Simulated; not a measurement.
# What PBE and HSE06 cost for Ge12O23

The system is a supercell of composition Ge12O23 with a charge of −1 per cell. A run at the HSE06 level (35 atoms, 1×1×1 shifted k mesh) needed 51 s, on one NVIDIA H100 GPU and 2 threads of an AMD EPYC 7R13 (Zen 3), building on an earlier run. Every run below took under five minutes.

Cell: 35 atoms, edges of 7.694, 7.694 and 10.184 Å, angles of 70.7°, 70.7° and 69.9°, 14.80 Å³ per atom. Single points with forces, computed with an electronic-structure code. Settings: a 1×1×1 shifted k mesh; spin-polarised; total moment held. Each one ran with one NVIDIA H100 GPU and 2 threads of an AMD EPYC 7R13 (Zen 3).
- PBE (plane waves to 550 eV with PAW (an earlier set)): 4.2 s; gap 0.46 eV, largest force 0.020 eV/Å, net moment 1.00 μB
- r²SCAN (plane waves to 500 eV with PAW (an earlier set)): 63 s; gap 0.93 eV, largest force 0.560 eV/Å, net moment 1.00 μB
- HSE06 (plane waves to 420 eV with PAW (an earlier set); started from an earlier run; also populations, field gradients and analysis of states): 51 s; gap 1.51 eV, largest force 0.674 eV/Å, net moment 1.00 μB

No ratio to PBE is drawn for r²SCAN or HSE06, since the runs differ in settings. At one k point in this cell, the results of HSE06 may be off.

Each time is the wall time of a single run on a host shared with other jobs, which makes it rough. Other jobs may have used the GPU too. The times of the program are those of a development build of December 2026. With spin, its times can include a search for a lower state. Gaps lie between the cell's highest filled and lowest empty level on the k mesh. The 1×1×1 mesh is coarse, and a denser one would cost more. The results hold for the settings shown, and need not be converged.
